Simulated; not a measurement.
How long does CCSD(T) take for BSnPH6?

BSnPH6 has 9 atoms, and is taken here as neutral and with spin multiplicity 1. A run at the CCSD(T)/def2-TZVP level (154 basis functions) took 34 s, on 2 threads of an Arm Neoverse V2. Every run below took under a minute.

Neighbour distances include: Sn–P 2.58 Å, B–P 1.95 Å, Sn–H 1.78 to 2.03 Å, P–H 1.41 Å. Single points, run with an electronic-structure code. Settings: core potential. Each run used 2 threads of an Arm Neoverse V2.

Method   Basis                       Energy (hartree)  Correlation energy (hartree)  HOMO–LUMO gap (eV)  Dipole (D)  Wall time  Notes
PBE0     def2-TZVPD (190 functions)  −583.95306        –                             5.45                2.36        6.0 s      also forces
CCSD(T)  def2-TZVP (154 functions)   −582.91613        −0.65939                      –                   –           34 s       10 frozen orbitals

No cost ratio is given, since the runs differ in settings.

The CCSD(T)/def2-TZVP run was launched with:
    dft run input.yaml --threads 2 --pin off --max-ram 4350MiB --events-out events.jsonl --progress --plain --runs-dir runs

Each time is the wall time of a single run on a shared host, where other jobs can slow it. The program was a development build of December 2026, and later builds may differ in speed. Unless noted, its times include a search for a lower state from other starts. The results hold for the settings shown, and need not be converged.
